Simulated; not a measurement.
# CH4B2ClF at 11 levels of theory: results, times and hardware

CH4B2ClF (SMILES CB(F)BCl) has 9 atoms, and is taken here as neutral and with spin multiplicity 1. A run at the CCSD(T)/def2-TZVPP level (222 basis functions) finished in 2.9 min, on 2 threads of an Arm Neoverse V1. Every run below took under five minutes.

Neighbour distances include: B–Cl 1.75 Å, B–F 1.34 Å, B–C 1.56 Å, B–B 1.70 Å. Single points, run with an electronic-structure code. Each run used 2 threads of an Arm Neoverse V1.

| Method | Basis | Energy (hartree) | Correlation energy (hartree) | HOMO–LUMO gap (eV) | Dipole (D) | Wall time | Notes |
| --- | --- | --- | --- | --- | --- | --- | --- |
| BLYP-D4 | def2-TZVPP (222 functions) | −650.37570 | – | 3.69 | – | 3.4 s |  |
| revPBE-D4 | def2-TZVPP (222 functions) | −650.29314 | – | 3.66 | – | 3.1 s |  |
| B97M-V | def2-TZVPP (222 functions) | −650.29391 | – | 4.24 | – | 16 s |  |
| r²SCAN-D4 | def2-TZVPP (222 functions) | −650.29227 | – | 4.19 | 1.31 | 8.0 s | also forces |
| BHLYP-D4 | def2-TZVPP (222 functions) | −650.34908 | – | 8.37 | – | 4.6 s |  |
| HSE06-D4 | def2-TZVPP (222 functions) | −650.04057 | – | 5.17 | – | 4.8 s |  |
| PBE0-D4 | def2-TZVPP (222 functions) | −650.05891 | – | 5.96 | – | 4.8 s |  |
| PBE-QIDH | def2-TZVPP (222 functions) | −649.94530 | – | – | – | 8.0 s | 9 frozen orbitals |
| MP2 | def2-QZVPP (418 functions) | −649.56882 | −0.86766 | – | – | 32 s | 9 frozen orbitals |
| RPA@PBE | def2-TZVPP (222 functions) | −649.94964 | −1.32307 | – | – | 7.5 s | 9 frozen orbitals |
| CCSD(T) | def2-TZVPP (222 functions) | −649.55848 | −0.87839 | – | – | 2.9 min | 9 frozen orbitals |

On like hardware and at like settings, PBE-QIDH/def2-TZVPP took about 2.4 times as long as BLYP-D4/def2-TZVPP, RPA@PBE/def2-TZVPP about 2.2 times and CCSD(T)/def2-TZVPP about 52 times. No ratio to BLYP-D4/def2-TZVPP is drawn for r²SCAN-D4/def2-TZVPP or MP2/def2-QZVPP, since the runs differ in settings.

The CCSD(T)/def2-TZVPP run was launched with `dft run in.yaml --threads 2 --pin off --events-out ev --progress --plain --max-ram 4352MiB`.

Times are wall-clock times, each measured once on a shared host, where other jobs can slow it. The times of the program are those of a development build of December 2026. Unless noted, its times include a search for a lower state from other starts. The results hold for the settings shown, and need not be converged.
